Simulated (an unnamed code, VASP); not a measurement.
# Cd2ZnSe3: results and run times by method

The system is a crystal of composition Cd2ZnSe3. A relaxation of cell and atoms at the r²SCAN+rVV10 level (6 atoms, 8×8×8 k mesh) took 3.3 min in the unnamed code, on 2 threads of an Arm Neoverse V2.

Starting cell: 6 atoms, space group Immm, edges of 6.780 Å, angles of 146.9°, 131.8° and 59.7°, 20.98 Å³ per atom. Relaxation of cell and atoms, run with the unnamed code. Settings: plane waves to 500 eV with PAW; an 8×8×8 k mesh; no spin polarisation. r²SCAN+rVV10 took 3.3 min on 2 threads of an Arm Neoverse V2. Result: relaxed volume 21.29 Å³/atom, no gap.

The cell is the same as at the start above. Single point with forces, stress and fields on a grid, run with VASP 6.6.1. Settings: plane waves to 520 eV with PAW (Cd, Se, Zn); a 6×6×6 k mesh; no spin polarisation; PBEsol. Result: no gap, pressure 0.4 GPa, largest force 0.017 eV/Å.

The r²SCAN+rVV10 run was launched with `dft run input.yaml --threads 2 --pin off --max-ram 2211MiB --backend cpu --events-out ev --progress --plain --runs-dir out`.

Each time is the wall time of a single run on a host shared with other jobs, which makes it rough. The times of the unnamed code are those of a development build of December 2026. The results hold for the settings shown, and need not be converged.
